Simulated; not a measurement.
# CH8B2SSi at 2 levels of theory: results, times and hardware

CH8B2SSi (SMILES CB[S+]1[BH2-][SiH2]1) has 13 atoms, and is taken here as neutral and with spin multiplicity 1. A run at the r²SCAN-D4/def2-SVP level (118 basis functions) needed 4.2 s, on 2 threads of an Arm Neoverse N1. Every run below took under ten seconds.

Neighbour distances include: Si–S 2.36 Å, B–S 1.78 to 2.08 Å, B–Si 1.92 Å, B–C 1.57 Å. Single points, run with an electronic-structure code. Each one ran with 2 threads of an Arm Neoverse N1.
- r²SCAN-D4 (def2-SVP, 118 functions; no search from other starts): 4.2 s; energy −779.90843 hartree
- HF (STO-3G, 41 functions): 0.36 s; energy −769.61361 hartree

No ratio is drawn from the two times, since the runs differ in settings.

The r²SCAN-D4/def2-SVP run was launched with `dft run input.yaml --threads 2 --pin off --max-ram 4350MiB --events-out events.jsonl --progress --plain --runs-dir runs`.

Times are wall-clock times, each measured once on a host shared with other jobs, which makes it rough. The times of the program are those of a development build of December 2026. Unless noted, its times include a search for a lower state from other starts. Results belong to these settings; their convergence is not shown here.
